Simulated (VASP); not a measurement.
# What PBE and r²SCAN cost for Ta2F

The system is a crystal of composition Ta2F. A run at the r²SCAN level (6 atoms, 6×10×6 k mesh) needed 25 min in VASP, with 1 MPI rank on an AMD EPYC (Zen 5).

Cell: 6 atoms, space group P2_1/c, edges of 6.774, 2.773 and 5.305 Å, angles of 90°, 101.7° and 90°, 16.26 Å³ per atom. Single points with forces and stress, run with VASP 6.6.1. Settings: a 6×10×6 k mesh; no spin polarisation.
- PBE (plane waves to 520 eV with PAW (F, Ta_pv)): 6.7 min with 1 MPI rank on an Intel Xeon 6975P-C (Granite Rapids); no gap, pressure 0.1 GPa, largest force 0.029 eV/Å
- r²SCAN (plane waves to 660 eV with PAW (F, Ta_pv); also fields on a grid): 25 min with 1 MPI rank on an AMD EPYC (Zen 5); no gap, pressure −3.1 GPa, largest force 0.102 eV/Å

No cost ratio is given, since the runs differ in hardware and settings. The time of r²SCAN includes a first step with PBE, which took 5.7 min.

Each step of the r²SCAN run was launched with `mpirun -np 1 vasp_std > vasp.out`.

Times are wall-clock times, each measured once on a shared host, where other jobs can slow it. The results hold for the settings shown, and need not be converged.
